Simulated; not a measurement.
# The cost of calculations on Mo17CuS35

The system is a supercell of composition Mo17CuS35 with a charge of −1 per cell. A run at the HSE06 level (53 atoms, 1×1×1 shifted k mesh) finished in 2.0 min, on one NVIDIA H100 GPU and 2 threads of an AMD EPYC 7R13 (Zen 3), building on an earlier run. Every run below took under five minutes.

Cell: 53 atoms, edges of 9.367, 9.367 and 12.083 Å, angles of 90°, 90° and 120°, 17.32 Å³ per atom. Single points with forces, run with an electronic-structure code. Settings: a 1×1×1 shifted k mesh; spin-polarised; total moment held. Each one ran with one NVIDIA H100 GPU and 2 threads of an AMD EPYC 7R13 (Zen 3).

| Method | Basis | Gap (eV) | Largest force (eV/Å) | Net moment (μB) | Wall time | Notes |
| --- | --- | --- | --- | --- | --- | --- |
| PBE | PAW (an earlier set), 550 eV | 0.13 | 0.016 | 2.00 | 3.7 s |  |
| r²SCAN | PAW (an earlier set), 500 eV | 0.33 | 0.327 | 2.00 | 6.9 s |  |
| HSE06 | PAW (an earlier set), 420 eV | – | 0.621 | – | 2.0 min | started from an earlier run; also populations, field gradients and analysis of states |

No ratio to PBE is drawn for r²SCAN or HSE06, since the runs differ in settings. At one k point in this cell, the results of HSE06 may be off.

Times are wall-clock times, each measured once on a shared host, where other jobs can slow it. Other jobs may have used the GPU too. The times of the program are those of a development build of December 2026. With spin, its times can include a search for a lower state. Gaps lie between the cell's highest filled and lowest empty level on the k mesh. The 1×1×1 mesh is coarse, and a denser one would cost more. Results belong to these settings; their convergence is not shown here.
